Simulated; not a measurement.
# The cost of calculations on SiHO2Br

SiHO2Br has 5 atoms, and is taken here as neutral and with spin multiplicity 1. A run at the CCSD(T)/def2-TZVPP level (166 basis functions) needed 22 s, on 2 threads of an Intel Xeon 6975P-C (Granite Rapids). Every run below took under a minute.

Neighbour distances: Si–Br 2.32 Å, Si–O 1.73 to 1.97 Å, O–O 1.46 Å, O–H 0.98 Å. Single points, run with an electronic-structure code. Settings: def2-TZVPP (166 functions). Each run used 2 threads of an Intel Xeon 6975P-C (Granite Rapids).

| Method | Energy (hartree) | Correlation energy (hartree) | HOMO–LUMO gap (eV) | Wall time | Notes |
| --- | --- | --- | --- | --- | --- |
| PBE-D4 | −3014.05780 | – | – | 1.5 s |  |
| r²SCAN-D4 | −3014.61778 | – | – | 2.8 s |  |
| B3LYP-D4 | −3014.78380 | – | – | 2.4 s |  |
| PBE0-D4 | −3014.15612 | – | 5.47 | 2.2 s |  |
| ωB97M-V | −3014.53681 | – | – | 7.0 s |  |
| CCSD(T) | −3012.57968 | −0.90681 | – | 22 s | 16 frozen orbitals |

On like hardware and at like settings, r²SCAN-D4 took about 1.9 times as long as PBE-D4, ωB97M-V about 4.7 times and CCSD(T) about 14 times.

The CCSD(T) run was launched with `dft run in.yaml --threads 2 --pin off --events-out ev --progress --plain --max-ram 4352MiB`.

Each time is the wall time of a single run on a host shared with other jobs, which makes it rough. The program was a development build of December 2026, and later builds may differ in speed. Unless noted, its times include a search for a lower state from other starts. Results belong to these settings; their convergence is not shown here.
